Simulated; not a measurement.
# What PBE and CCSD(T) cost for Tl2H2

Tl2H2 has 4 atoms, and is taken here with a charge of +1 and with spin multiplicity 2. A run at the CCSD(T)/def2-TZVPP level (128 basis functions) needed 28 s, on 4 threads of an Arm Neoverse V2, building on an earlier run.

Neighbour distances: Tl–Tl 3.45 Å, Tl–H 2.12 Å. Single points, computed with an electronic-structure code. Settings: unrestricted; core potential. Each run used 4 threads of an Arm Neoverse V2.

| Method | Basis | Energy (hartree) | Correlation energy (hartree) | Wall time | Notes |
| --- | --- | --- | --- | --- | --- |
| PBE-D4 | def2-TZVP (112 functions) | −346.03406 | – | 1.1 s | no search from other starts; started from an earlier run |
| r²SCAN-D4 | def2-TZVP (112 functions) | −346.11915 | – | 2.6 s | no search from other starts; started from an earlier run |
| PBE0-D4 | def2-TZVP (112 functions) | −345.95613 | – | 1.6 s |  |
| CCSD(T) | def2-TZVPP (128 functions) | −344.64146 | −0.71188 | 28 s | 8 frozen orbitals; no search from other starts; started from an earlier run |

No ratio to PBE-D4/def2-TZVP is drawn for r²SCAN-D4/def2-TZVP, PBE0-D4/def2-TZVP or CCSD(T)/def2-TZVPP, because of different settings or a start from an earlier run.

The CCSD(T)/def2-TZVPP run was launched with `dft run in.yaml --threads 4 --pin off --events-out ev --progress --plain --max-ram 3916MiB`.

Times are wall-clock times, each measured once on a host shared with other jobs, which makes it rough. The times of the program are those of a development build of December 2026. Unless noted, its times include a search for a lower state from other starts. The results hold for the settings shown, and need not be converged.
